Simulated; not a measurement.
# The cost of calculations on ZnAl47O71

The system is a supercell of composition ZnAl47O71 with a charge of +1 per cell. A run at the HSE06 level (119 atoms, 1×1×1 shifted k mesh) took 1.7 min, on one NVIDIA H100 GPU and 2 threads of an AMD EPYC 7R13 (Zen 3).

Cell: 119 atoms, edges of 9.548, 9.548 and 13.014 Å, angles of 90°, 90° and 120°, 8.63 Å³ per atom. Single points with forces, populations and analysis of states, computed with an electronic-structure code. Settings: a 1×1×1 shifted k mesh; no spin polarisation; symmetry off.

| Method | Basis | Gap (eV) | Largest force (eV/Å) | Wall time | Hardware |
| --- | --- | --- | --- | --- | --- |
| LDA | PAW, 420 eV | 3.11 | 0.185 | 3.4 s | 1 × NVIDIA H100 + 4 threads, AMD EPYC 7R13 (Zen 3) |
| PBE | PAW, 420 eV | 3.18 | 0.126 | 3.4 s | 1 × NVIDIA H100 + 4 threads, AMD EPYC 7R13 (Zen 3) |
| r²SCAN | PAW, 500 eV | 3.60 | 0.211 | 6.4 s | 1 × NVIDIA H100 + 4 threads, AMD EPYC 7R13 (Zen 3) |
| HSE06 | PAW, 420 eV | 4.84 | 0.363 | 1.7 min | 1 × NVIDIA H100 + 2 threads, AMD EPYC 7R13 (Zen 3) |
| PBE0 | PAW, 420 eV | 5.58 | 0.355 | 37 s | 1 × NVIDIA H100 + 4 threads, AMD EPYC 7R13 (Zen 3) |

No ratio to PBE is drawn for r²SCAN, HSE06 or PBE0, because of different hardware or settings or a GPU on a shared host. The gap is 1.66 eV wider with HSE06 than with PBE.

The HSE06 run was launched with `dft run in.yaml --threads 2 --pin off --max-ram 30400MiB --runs-dir r --events-out ev --progress --plain --backend cuda --devices 0, --max-vram 18GiB`.

Times are wall-clock times, each measured once on a shared host, where other jobs can slow it. Other jobs may have used the GPU too. The times of the program are those of a development build of December 2026. Gaps lie between the cell's highest filled and lowest empty level on the k mesh. The 1×1×1 mesh is coarse, and a denser one would cost more. Results belong to these settings; their convergence is not shown here.
